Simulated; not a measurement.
# What r²SCAN and CCSD(T) cost for C4H5FN2

C4H5FN2 (SMILES Nc1cc[nH]c1F) has 12 atoms, and is taken here as neutral and with spin multiplicity 1. A run at the CCSD(T)/def2-SVP level (123 basis functions) needed 49 s, on 2 threads of an Intel Xeon at 2.5 GHz (Skylake/Cascade Lake). Every run below took under a minute.

Neighbour distances include: C–F 1.34 Å, C–N 1.37 to 1.40 Å, C–C 1.38 to 1.43 Å, N–H 1.01 to 1.02 Å. Single points, computed with an electronic-structure code. Hardware for each run: 2 threads of an Intel Xeon at 2.5 GHz (Skylake/Cascade Lake).
- MP2 (def2-TZVPP, 287 functions; 7 frozen orbitals): 26 s; energy −364.11902 hartree, correlation energy −1.29407 hartree
- CCSD(T) (def2-SVP, 123 functions; 7 frozen orbitals): 49 s; energy −363.51420 hartree, correlation energy −1.10942 hartree

No ratio is drawn from the two times, since the runs differ in settings.

Another geometry was used too. Neighbour distances include: C–F 1.35 Å, C–N 1.36 to 1.39 Å, C–C 1.37 to 1.42 Å, N–H 1.01 Å. Single point, computed with an electronic-structure code. Settings: def2-SVP (123 functions); no search from other starts. r²SCAN-D4 took 5.1 s on 2 threads of an Intel Xeon at 2.5 GHz (Skylake/Cascade Lake). Result: energy −364.29050 hartree, HOMO–LUMO gap 4.85 eV.

The CCSD(T)/def2-SVP run was launched with `dft run input.yaml --threads 2 --pin off --max-ram 5220MiB --events-out events.jsonl --progress --plain --runs-dir runs`.

Times are wall-clock times, each measured once on a host shared with other jobs, which makes it rough. The times of the program are those of a development build of December 2026. Unless noted, its times include a search for a lower state from other starts. The results hold for the settings shown, and need not be converged.
